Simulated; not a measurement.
# Timings for C3H8GeN2: r²SCAN, CCSD(T) and more

C3H8GeN2 (SMILES N#CC[CH2][GeH2][NH2]) has 14 atoms, and is taken here as neutral and with spin multiplicity 1. A run at the CCSD(T)/def2-SVP level (142 basis functions) finished in 31 s, on 4 threads of an Arm Neoverse V1.

Neighbour distances include: Ge–N 1.86 Å, Ge–C 1.97 Å, C–N 1.17 Å, C–C 1.46 to 1.54 Å. Single points, computed with an electronic-structure code. Each one ran with 4 threads of an Arm Neoverse V1.

| Method | Basis | Energy (hartree) | Correlation energy (hartree) | Wall time | Notes |
| --- | --- | --- | --- | --- | --- |
| MP2 | def2-TZVPP (315 functions) | −2303.78074 | −1.16375 | 8.4 s | 14 frozen orbitals |
| CCSD(T) | def2-SVP (142 functions) | −2303.13901 | −1.04925 | 31 s | 14 frozen orbitals |

No ratio is drawn from the two times, since the runs differ in settings.

Another geometry was used too. Neighbour distances include: Ge–N 1.82 Å, Ge–C 1.98 Å, C–N 1.14 Å, C–C 1.44 to 1.53 Å. Single point, computed with an electronic-structure code. Settings: def2-SVP (142 functions); no search from other starts. r²SCAN-D4 took 2.0 s on 4 threads of an Arm Neoverse V1. Result: energy −2305.05589 hartree.

The CCSD(T)/def2-SVP run was launched with `dft run input.yaml --threads 4 --pin off --max-ram 7830MiB --events-out events.jsonl --progress --plain --runs-dir runs`.

Times are wall-clock times, each measured once on a host shared with other jobs, which makes it rough. The program was a development build of December 2026, and later builds may differ in speed. Unless noted, its times include a search for a lower state from other starts. Results belong to these settings; their convergence is not shown here.
